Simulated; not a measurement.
# How long does r²SCAN take for C7H6ClP?

C7H6ClP (SMILES C=Cc1cccpc1Cl) has 15 atoms, and is taken here as neutral and with spin multiplicity 1. A run at the r²SCAN-D4/def2-SVP level (164 basis functions) took 6.9 s, on 2 threads of an Intel Xeon at 2.5 GHz (Skylake/Cascade Lake). Every run below took under ten seconds.

Neighbour distances: C–Cl 1.74 Å, C–P 1.73 to 1.74 Å, C–C 1.33 to 1.46 Å, C–H 1.08 Å. Single points, computed with an electronic-structure code. Hardware for each run: 2 threads of an Intel Xeon at 2.5 GHz (Skylake/Cascade Lake).

| Method | Basis | Energy (hartree) | HOMO–LUMO gap (eV) | Wall time | Notes |
| --- | --- | --- | --- | --- | --- |
| r²SCAN-D4 | def2-SVP (164 functions) | −1071.21477 | 3.84 | 6.9 s | no search from other starts |
| HF | STO-3G (59 functions) | −1056.74940 | – | 1.6 s |  |

No ratio is drawn from the two times, since the runs differ in settings.

The r²SCAN-D4/def2-SVP run was launched with `dft run input.yaml --threads 2 --pin off --max-ram 5220MiB --events-out events.jsonl --progress --plain --runs-dir runs`.

Times are wall-clock times, each measured once on a host shared with other jobs, which makes it rough. The program was a development build of December 2026, and later builds may differ in speed. Unless noted, its times include a search for a lower state from other starts. The results hold for the settings shown, and need not be converged.
